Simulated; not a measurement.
# Timings for C2H8OSSi: PBE, CCSD(T) and more

C2H8OSSi (SMILES COCS[SiH3]) has 13 atoms, and is taken here as neutral and with spin multiplicity 1. A run at the CCSD(T)/def2-TZVPP level (289 basis functions) finished in 3.1 min, on 4 threads of an AMD EPYC 7R43 (Zen 3). Every run below took under five minutes.

Neighbour distances include: Si–S 2.13 Å, C–S 1.84 Å, C–O 1.38 to 1.41 Å, Si–H 1.48 to 1.49 Å. Single points, computed with an electronic-structure code. Each run used 4 threads of an AMD EPYC 7R43 (Zen 3).

| Method | Basis | Energy (hartree) | Correlation energy (hartree) | HOMO–LUMO gap (eV) | Dipole (D) | Wall time | Notes |
| --- | --- | --- | --- | --- | --- | --- | --- |
| PBE-D4 | def2-TZVPP (289 functions) | −843.51046 | – | 5.28 | 1.20 | 2.5 s | also forces |
| r²SCAN-D4 | def2-TZVPP (289 functions) | −843.87856 | – | 5.85 | 1.23 | 4.5 s | also forces |
| B3LYP-D4 | def2-TZVPP (289 functions) | −844.08095 | – | 6.94 | 1.14 | 5.0 s | also forces |
| PBE0-D4 | def2-TZVPP (289 functions) | −843.58533 | – | 7.40 | – | 3.3 s |  |
| ωB97X-V | def2-TZVPP (289 functions) | −843.86562 | – | 11.81 | – | 7.5 s |  |
| B2PLYP | def2-TZVPP (289 functions) | −843.64087 | – | – | – | 6.0 s | 13 frozen orbitals |
| MP2 | def2-QZVPP (551 functions) | −842.79041 | −0.95860 | – | – | 27 s | 13 frozen orbitals |
| CCSD(T) | def2-TZVPP (289 functions) | −842.79299 | −0.98872 | – | – | 3.1 min | 13 frozen orbitals |

With matching settings and hardware, r²SCAN-D4/def2-TZVPP took about 1.8 times as long as PBE-D4/def2-TZVPP, and B3LYP-D4/def2-TZVPP about 2.0 times. No ratio to PBE-D4/def2-TZVPP is drawn for the other higher levels, since the runs differ in settings.

The CCSD(T)/def2-TZVPP run was launched with `dft run in.yaml --threads 4 --pin off --events-out ev --progress --plain --max-ram 10444MiB`.

Times are wall-clock times, each measured once on a shared host, where other jobs can slow it. The program was a development build of December 2026, and later builds may differ in speed. Unless noted, its times include a search for a lower state from other starts. Results belong to these settings; their convergence is not shown here.
